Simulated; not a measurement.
# Timings for InSiH4Cl: HF and r²SCAN

InSiH4Cl (SMILES [SiH2]1[Cl+][InH2-]1) has 7 atoms, and is taken here as neutral and with spin multiplicity 1. A run at the r²SCAN-D4/def2-SVP level (82 basis functions) needed 4.5 s, on 1 thread of an Intel Xeon at 2.5 GHz (Skylake/Cascade Lake). Every run below took under ten seconds.

Neighbour distances include: In–Cl 2.60 Å, In–Si 2.56 Å, Si–Cl 2.24 Å, In–H 1.72 Å. Single points, run with an electronic-structure code. Each one ran with 1 thread of an Intel Xeon at 2.5 GHz (Skylake/Cascade Lake).

| Method | Basis | Energy (hartree) | HOMO–LUMO gap (eV) | Wall time | Notes |
| --- | --- | --- | --- | --- | --- |
| r²SCAN-D4 | def2-SVP (82 functions) | −942.00641 | 4.60 | 4.5 s | no search from other starts; core potential |
| HF | STO-3G (49 functions) | −6425.44196 | – | 1.8 s |  |

No ratio is drawn from the two times, since the runs differ in settings.

The r²SCAN-D4/def2-SVP run was launched with `dft run input.yaml --threads 1 --pin off --max-ram 2610MiB --events-out events.jsonl --progress --plain --runs-dir runs`.

Times are wall-clock times, each measured once on a host shared with other jobs, which makes it rough. The times of the program are those of a development build of December 2026. Unless noted, its times include a search for a lower state from other starts. Results belong to these settings; their convergence is not shown here.
